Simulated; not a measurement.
# C6H8FN at 2 levels of theory: results, times and hardware

C6H8FN (SMILES N=C1CCC1=CCF) has 16 atoms, and is taken here as neutral and with spin multiplicity 1. A run at the r²SCAN-D4/def2-SVP level (152 basis functions) needed 2.2 s, on 4 threads of an Arm Neoverse V1. Every run below took under ten seconds.

Neighbour distances include: C–F 1.37 Å, C–N 1.25 Å, C–C 1.33 to 1.54 Å, N–H 1.02 Å. Single points, computed with an electronic-structure code. Each run used 4 threads of an Arm Neoverse V1.
- r²SCAN-D4 (def2-SVP, 152 functions; no search from other starts): 2.2 s; energy −387.47363 hartree
- HF (STO-3G, 48 functions): 0.22 s; energy −380.77736 hartree

No cost ratio is given, since the runs differ in settings.

The r²SCAN-D4/def2-SVP run was launched with `dft run input.yaml --threads 4 --pin off --max-ram 7830MiB --events-out events.jsonl --progress --plain --runs-dir runs`.

Each time is the wall time of a single run on a host shared with other jobs, which makes it rough. The times of the program are those of a development build of December 2026. Unless noted, its times include a search for a lower state from other starts. Results belong to these settings; their convergence is not shown here.
